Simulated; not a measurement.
# How long does r²SCAN take for Ti3Nb?

The system is a crystal of composition Ti3Nb. A relaxation of cell and atoms at the r²SCAN level (4 atoms, 9×9×9 k mesh) took 69 s, on 2 threads of an Intel Xeon Platinum 8259CL (Cascade Lake). Every run below took under five minutes.

Starting cell: 4 atoms, space group I4/mmm, edges of 5.291 Å, angles of 136.1°, 136.1° and 63.8°, 17.57 Å³ per atom. Relaxations of cell and atoms, run with an electronic-structure code. Settings: a 9×9×9 k mesh; no spin polarisation. Hardware for each run: 2 threads of an Intel Xeon Platinum 8259CL (Cascade Lake).

| Method | Basis | Relaxed volume (Å³/atom) | Gap (eV) | Wall time |
| --- | --- | --- | --- | --- |
| PBE | PAW, 420 eV | 17.54 | none | 28 s |
| PBEsol | PAW, 420 eV | 16.85 | none | 33 s |
| r²SCAN | PAW, 500 eV | 17.47 | none | 69 s |

No ratio to PBE is drawn for r²SCAN, since the runs differ in settings.

The r²SCAN run was launched with `dft run input.yaml --threads 2 --pin off --max-ram 5632MiB --backend cpu --events-out ev --progress --plain --runs-dir out`.

Times are wall-clock times, each measured once on a host shared with other jobs, which makes it rough. The program was a development build of December 2026, and later builds may differ in speed. The results hold for the settings shown, and need not be converged.
